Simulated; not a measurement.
# What LDA and CCSD(T) cost for C2H4AuNS

C2H4AuNS (SMILES CC#[N+][Au-][SH]) has 9 atoms, and is taken here as neutral and with spin multiplicity 1. A run at the CCSD(T)/def2-TZVPP level (247 basis functions) finished in 82 s, on 4 threads of an AMD EPYC 9R45 (Zen 5).

Neighbour distances include: Au–S 2.25 Å, Au–N 2.01 Å, C–N 1.15 Å, C–C 1.44 Å. Single points, run with an electronic-structure code. Settings: core potential. Each one ran with 4 threads of an AMD EPYC 9R45 (Zen 5).

| Method | Basis | Energy (hartree) | Correlation energy (hartree) | HOMO–LUMO gap (eV) | Dipole (D) | Wall time | Notes |
| --- | --- | --- | --- | --- | --- | --- | --- |
| LDA | def2-TZVPP (247 functions) | −664.68129 | – | 2.92 | – | 0.55 s |  |
| revPBE-D4 | def2-TZVPP (247 functions) | −667.40956 | – | 2.97 | – | 0.80 s |  |
| B97M-V | def2-TZVPP (247 functions) | −667.28648 | – | 3.41 | – | 2.8 s |  |
| r²SCAN-D4 | def2-TZVPP (247 functions) | −667.36851 | – | 3.34 | 9.53 | 1.6 s | also forces |
| HSE06-D4 | def2-TZVPP (247 functions) | −667.09602 | – | 4.12 | – | 1.1 s |  |
| PBE0-D4 | def2-TZVPP (247 functions) | −667.11140 | – | 4.88 | – | 1.1 s |  |
| r²SCAN0-D4 | def2-TZVPP (247 functions) | −667.28128 | – | 5.15 | – | 1.6 s |  |
| PBE-QIDH | def2-TZVPP (247 functions) | −666.88003 | – | – | – | 2.0 s | 8 frozen orbitals |
| MP2 | def2-QZVPP (449 functions) | −666.42745 | −1.46629 | – | – | 6.0 s | 8 frozen orbitals |
| RPA@PBE | def2-TZVPP (247 functions) | −666.81093 | −1.93964 | – | – | 1.9 s | 8 frozen orbitals |
| CCSD(T) | def2-TZVPP (247 functions) | −666.31467 | −1.37159 | – | – | 82 s | 8 frozen orbitals |

With matching settings and hardware, PBE-QIDH/def2-TZVPP took about 0.73 times as long as B97M-V/def2-TZVPP, RPA@PBE/def2-TZVPP about 0.71 times and CCSD(T)/def2-TZVPP about 30 times. A ratio under one can come from fewer iterations or a quieter host. No ratio to B97M-V/def2-TZVPP is drawn for MP2/def2-QZVPP, since the runs differ in settings.

The CCSD(T)/def2-TZVPP run was launched with `dft run in.yaml --threads 4 --pin off --events-out ev --progress --plain --max-ram 10444MiB`.

Times are wall-clock times, each measured once on a shared host, where other jobs can slow it. The times of the program are those of a development build of December 2026. Unless noted, its times include a search for a lower state from other starts. Results belong to these settings; their convergence is not shown here.
